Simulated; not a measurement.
The cost of calculations on CH6NSi

CH6NSi has 9 atoms, and is taken here with a charge of +1 and with spin multiplicity 1. A run at the CCSD(T)/def2-TZVPP level (188 basis functions) took 28 s, on 2 threads of an Intel Xeon Platinum 8259CL (Cascade Lake). Every run below took under a minute.

Neighbour distances include: Si–N 1.61 Å, C–N 1.25 Å, Si–H 1.47 Å, C–H 1.09 Å. No bond of normal length joins CH4NSi and H2, which come within 2.27 Å. Single points, run with an electronic-structure code. Settings: def2-TZVPP (188 functions). Each one ran with 2 threads of an Intel Xeon Platinum 8259CL (Cascade Lake).

Method     Energy (hartree)  Correlation energy (hartree)  HOMO–LUMO gap (eV)  Wall time  Notes
PBE-D4     −385.39718        –                             –                   2.5 s
r²SCAN-D4  −385.58361        –                             –                   3.5 s
B3LYP-D4   −385.70839        –                             –                   2.7 s
PBE0-D4    −385.42999        –                             6.42                2.2 s
ωB97M-V    −385.59480        –                             –                   7.0 s
CCSD(T)    −385.02475        −0.54283                      –                   28 s       7 frozen orbitals

At the same numerical settings on the same kind of machine, r²SCAN-D4 took about 1.4 times as long as PBE-D4, ωB97M-V about 2.8 times and CCSD(T) about 11 times.

The CCSD(T) run was launched with:
    dft run in.yaml --threads 2 --pin off --events-out ev --progress --plain --max-ram 4352MiB

Times are wall-clock times, each measured once on a shared host, where other jobs can slow it. The times of the program are those of a development build of December 2026. Unless noted, its times include a search for a lower state from other starts. The results hold for the settings shown, and need not be converged.
